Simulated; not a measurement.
# What r²SCAN and CCSD(T) cost for C4H7BOSi

C4H7BOSi (SMILES OB1C=CC([SiH3])=C1) has 14 atoms, and is taken here as neutral and with spin multiplicity 1. A run at the CCSD(T)/def2-SVP level (137 basis functions) took 15 s, on 2 threads of an Intel Xeon 6975P-C (Granite Rapids). Every run below took under a minute.

Neighbour distances include: Si–C 1.87 Å, B–O 1.35 Å, C–C 1.35 to 1.52 Å, B–C 1.58 to 1.59 Å. Single points, computed with an electronic-structure code. Hardware for each run: 2 threads of an Intel Xeon 6975P-C (Granite Rapids).
- MP2 (def2-TZVPP, 326 functions; 11 frozen orbitals): 14 s; energy −545.22902 hartree, correlation energy −1.07853 hartree
- CCSD(T) (def2-SVP, 137 functions; 11 frozen orbitals): 15 s; energy −544.73523 hartree, correlation energy −0.97421 hartree

No ratio is drawn from the two times, since the runs differ in settings.

Another geometry was used too. Neighbour distances include: Si–C 1.88 Å, B–O 1.33 Å, C–C 1.33 to 1.49 Å, B–C 1.58 to 1.59 Å. Single point, run with an electronic-structure code. Settings: def2-SVP (137 functions); no search from other starts. r²SCAN-D4 took 1.7 s on 2 threads of an Intel Xeon 6975P-C (Granite Rapids). Result: energy −545.74754 hartree, HOMO–LUMO gap 2.45 eV.

The CCSD(T)/def2-SVP run was launched with `dft run input.yaml --threads 2 --pin off --max-ram 5220MiB --events-out events.jsonl --progress --plain --runs-dir runs`.

Times are wall-clock times, each measured once on a shared host, where other jobs can slow it. The times of the program are those of a development build of December 2026. Unless noted, its times include a search for a lower state from other starts. Results belong to these settings; their convergence is not shown here.
